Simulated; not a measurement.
# AlN2HF2 at 3 levels of theory: results, times and hardware

AlN2HF2 (SMILES N=[N][Al]([F])[F]) has 6 atoms, and is taken here as neutral and with spin multiplicity 1. A run at the CCSD(T)/def2-SVP level (79 basis functions) took 9.9 s, on 1 thread of an Intel Xeon at 2.5 GHz (Skylake/Cascade Lake). Every run below took under a minute.

Neighbour distances: Al–F 1.65 Å, Al–N 1.79 Å, N–N 1.23 Å, N–H 1.06 Å. Single points, run with an electronic-structure code. Hardware for each run: 1 thread of an Intel Xeon at 2.5 GHz (Skylake/Cascade Lake).
- MP2 (def2-TZVPP, 180 functions; 9 frozen orbitals): 8.7 s; energy −551.49621 hartree, correlation energy −0.96593 hartree
- CCSD(T) (def2-SVP, 79 functions; 9 frozen orbitals): 9.9 s; energy −550.83538 hartree, correlation energy −0.78388 hartree

No ratio is drawn from the two times, since the runs differ in settings.

Another geometry was used too. Neighbour distances: Al–F 1.64 to 1.65 Å, Al–N 1.86 Å, N–N 1.22 Å, N–H 1.04 Å. Single point, run with an electronic-structure code. Settings: def2-SVP (79 functions); no search from other starts. r²SCAN-D4 took 2.9 s on 1 thread of an Intel Xeon at 2.5 GHz (Skylake/Cascade Lake). Result: energy −551.82425 hartree, HOMO–LUMO gap 1.67 eV.

The CCSD(T)/def2-SVP run was launched with `dft run input.yaml --threads 1 --pin off --max-ram 2610MiB --events-out events.jsonl --progress --plain --runs-dir runs`.

Times are wall-clock times, each measured once on a shared host, where other jobs can slow it. The times of the program are those of a development build of December 2026. Unless noted, its times include a search for a lower state from other starts. Results belong to these settings; their convergence is not shown here.
